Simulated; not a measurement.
# How long does r²SCAN take for CHKO?

CHKO has 4 atoms, and is taken here as neutral and with spin multiplicity 1. A run at the r²SCAN-D4/def2-SVP level (57 basis functions) needed 2.8 s, on 1 thread of an Intel Xeon at 2.5 GHz (Skylake/Cascade Lake).

Neighbour distances: K–O 2.36 Å, K–C 2.71 Å, C–O 1.15 Å, K–H 1.82 Å. Single points, run with an electronic-structure code. Each one ran with 1 thread of an Intel Xeon at 2.5 GHz (Skylake/Cascade Lake).

| Method | Basis | Energy (hartree) | Wall time | Notes |
| --- | --- | --- | --- | --- |
| r²SCAN-D4 | def2-SVP (57 functions) | −713.49492 | 2.8 s | no search from other starts |
| HF | STO-3G (24 functions) | −704.76682 | 0.48 s |  |

No ratio is drawn from the two times, since the runs differ in settings.

The r²SCAN-D4/def2-SVP run was launched with `dft run input.yaml --threads 1 --pin off --max-ram 2610MiB --events-out events.jsonl --progress --plain --runs-dir runs`.

Times are wall-clock times, each measured once on a host shared with other jobs, which makes it rough. The program was a development build of December 2026, and later builds may differ in speed. Unless noted, its times include a search for a lower state from other starts. Results belong to these settings; their convergence is not shown here.
